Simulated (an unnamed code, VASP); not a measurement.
# The cost of calculations on Cr3Ru

The system is a crystal of composition Cr3Ru. A run at the r²SCAN level (8 atoms, 7×7×7 k mesh) finished in 6.9 min in VASP, with 1 MPI rank on an AMD EPYC 9R14 (Zen 4).

Starting cell: 8 atoms, space group Pm-3n, edges of 4.633 Å, angles of 90°, 12.43 Å³ per atom. Relaxation of cell and atoms, computed with the unnamed code. Settings: plane waves to 420 eV with PAW; an 8×8×8 k mesh; no spin polarisation; PBE. Result: relaxed volume 12.36 Å³/atom, no gap.

Another cell: 8 atoms, space group Pm-3n, edges of 4.632 Å, angles of 90°, 12.42 Å³ per atom. Single point with fields on a grid, computed with VASP 6.6.1. Settings: plane waves to 550 eV with PAW (Cr_pv, Ru_pv); a 7×7×7 k mesh; no spin polarisation. r²SCAN took 6.9 min with 1 MPI rank on an AMD EPYC 9R14 (Zen 4). Result: no gap, pressure −6.4 GPa.

The time of r²SCAN includes a first step with PBE, which took 96 s.

Each step of the r²SCAN run was launched with `mpirun -np 1 vasp_std > vasp.out`.

Each time is the wall time of a single run on a host shared with other jobs, which makes it rough. The unnamed code was a development build of December 2026. The results hold for the settings shown, and need not be converged.
